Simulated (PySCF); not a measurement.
# The cost of calculations on CH3ClGeO

CH3ClGeO (SMILES C[O][Ge][Cl]) has 7 atoms, and is taken here as neutral and with spin multiplicity 1. A run at the CCSD/aug-cc-pVDZ level (136 basis functions) needed 2.4 min in PySCF, on 1 thread of an Intel Xeon at 2.7 GHz. Every run below took under five minutes.

Neighbour distances: Ge–Cl 2.21 Å, Ge–O 1.76 Å, C–O 1.41 Å, C–H 1.09 Å. Single points, run with PySCF 2.14.0. Hardware for each run: 1 thread of an Intel Xeon at 2.7 GHz.

| Method | Basis | Energy (hartree) | Correlation energy (hartree) | HOMO–LUMO gap (eV) | Dipole (D) | Wall time | Notes |
| --- | --- | --- | --- | --- | --- | --- | --- |
| BLYP | cc-pVTZ (179 functions) | −2652.53423 | – | 3.84 | 1.30 | 3.4 min | also forces |
| TPSS | def2-TZVP (165 functions) | −2652.47233 | – | 4.00 | 1.31 | 3.5 min | also forces |
| HF | def2-SVP (93 functions) | −2648.90286 | – | 11.21 | 1.07 | 13 s | also forces |
| B3LYP | 6-31G** (93 functions) | −2652.15569 | – | 5.35 | 1.46 | 55 s | also forces |
| PBE0 | def2-SVP (93 functions) | −2651.36152 | – | 5.74 | 1.14 | 41 s | also forces |
| MP2 | aug-cc-pVDZ (136 functions) | −2649.99206 | −0.59848 | – | – | 93 s | 16 frozen orbitals; also forces |
| CCSD | aug-cc-pVDZ (136 functions) | −2650.02755 | −0.63397 | – | – | 2.4 min | 16 frozen orbitals |

At the same numerical settings on the same kind of machine, PBE0/def2-SVP took about 3.2 times as long as HF/def2-SVP. No ratio to HF/def2-SVP is drawn for B3LYP/6-31G**, MP2/aug-cc-pVDZ or CCSD/aug-cc-pVDZ, since the runs differ in settings. MP2/aug-cc-pVDZ gives 94 % of the correlation energy of CCSD/aug-cc-pVDZ.

The CCSD/aug-cc-pVDZ run was launched with `OMP_NUM_THREADS=1 python run.py`.

Times are wall-clock times, each measured once on a shared host, where other jobs can slow it. The results hold for the settings shown, and need not be converged.
